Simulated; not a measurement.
What LDA and B3LYP cost for C2H8B

C2H8B has 11 atoms, and is taken here as neutral and with spin multiplicity 2. A geometry optimisation at the B3LYP/def2-SVP level (82 basis functions) finished in 10 s, on 2 threads of an Intel Xeon Platinum 8488C (Sapphire Rapids).

Neighbour distances at the start: B–C 1.55 Å, C–H 1.10 to 1.11 Å, H–H 0.72 Å. No bond of normal length joins C2H6B and H2, which come within 2.40 Å. Geometry optimisation, computed with an electronic-structure code. Settings: def2-SVP (82 functions); unrestricted. B3LYP took 10 s on 2 threads of an Intel Xeon Platinum 8488C (Sapphire Rapids). Result: energy −105.70608 hartree, dipole 1.19 D.

Neighbour distances at the start: B–C 1.54 Å, C–H 1.10 to 1.11 Å, H–H 0.73 Å. No bond of normal length joins C2H6B and H2, which come within 2.39 Å. Geometry optimisation, computed with an electronic-structure code. Settings: 6-31G* (61 functions); unrestricted. LDA took 7.0 s on 1 thread of an Arm Neoverse V2. Result: energy −104.65942 hartree, dipole 1.56 D.

The B3LYP/def2-SVP run was launched with:
    dft run input.yaml --threads 2 --pin off --max-ram 3072MiB --backend cpu --events-out ev --progress --plain --runs-dir out

Times are wall-clock times, each measured once on a shared host, where other jobs can slow it. The times of the program are those of a development build of December 2026. Unless noted, its times include a search for a lower state from other starts. The results hold for the settings shown, and need not be converged.
